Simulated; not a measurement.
# Timings for CH6BBrSi: PBE, CCSD(T) and more

CH6BBrSi (SMILES C[SiH2]BBr) has 10 atoms, and is taken here as neutral and with spin multiplicity 1. A run at the CCSD(T)/def2-TZVPP level (236 basis functions) finished in 68 s, on 4 threads of an Intel Xeon at 2.6 GHz. Every run below took under five minutes.

Neighbour distances include: B–Br 1.90 Å, Si–C 1.87 Å, B–Si 2.01 Å, Si–H 1.49 Å. Single points, run with an electronic-structure code. Hardware for each run: 4 threads of an Intel Xeon at 2.6 GHz.

| Method | Basis | Energy (hartree) | Correlation energy (hartree) | HOMO–LUMO gap (eV) | Dipole (D) | Wall time | Notes |
| --- | --- | --- | --- | --- | --- | --- | --- |
| PBE-D4 | def2-TZVPP (236 functions) | −2929.62514 | – | 3.23 | 0.65 | 2.0 s | also forces |
| r²SCAN-D4 | def2-TZVPP (236 functions) | −2930.17922 | – | 3.74 | 0.66 | 3.2 s | also forces |
| PBE0-D4 | def2-TZVPP (236 functions) | −2929.76141 | – | 5.35 | – | 2.5 s |  |
| ωB97M-V | def2-TZVPP (236 functions) | −2930.05017 | – | 9.49 | 0.60 | 8.0 s | also forces |
| ωB97X-V | def2-TZVPP (236 functions) | −2929.96739 | – | 9.85 | – | 6.0 s |  |
| B2PLYP | def2-TZVPP (236 functions) | −2929.69004 | – | – | – | 4.3 s | 16 frozen orbitals |
| MP2 | def2-QZVPP (453 functions) | −2928.53636 | −1.02371 | – | – | 16 s | 16 frozen orbitals |
| CCSD(T) | def2-TZVPP (236 functions) | −2928.20627 | −0.75478 | – | – | 68 s | 16 frozen orbitals |

At the same numerical settings on the same kind of machine, r²SCAN-D4/def2-TZVPP took about 1.6 times as long as PBE-D4/def2-TZVPP, and ωB97M-V/def2-TZVPP about 4.1 times. No ratio to PBE-D4/def2-TZVPP is drawn for the other higher levels, since the runs differ in settings.

The CCSD(T)/def2-TZVPP run was launched with `dft run in.yaml --threads 4 --pin off --events-out ev --progress --plain --max-ram 10444MiB`.

Each time is the wall time of a single run on a shared host, where other jobs can slow it. The times of the program are those of a development build of December 2026. Unless noted, its times include a search for a lower state from other starts. The results hold for the settings shown, and need not be converged.
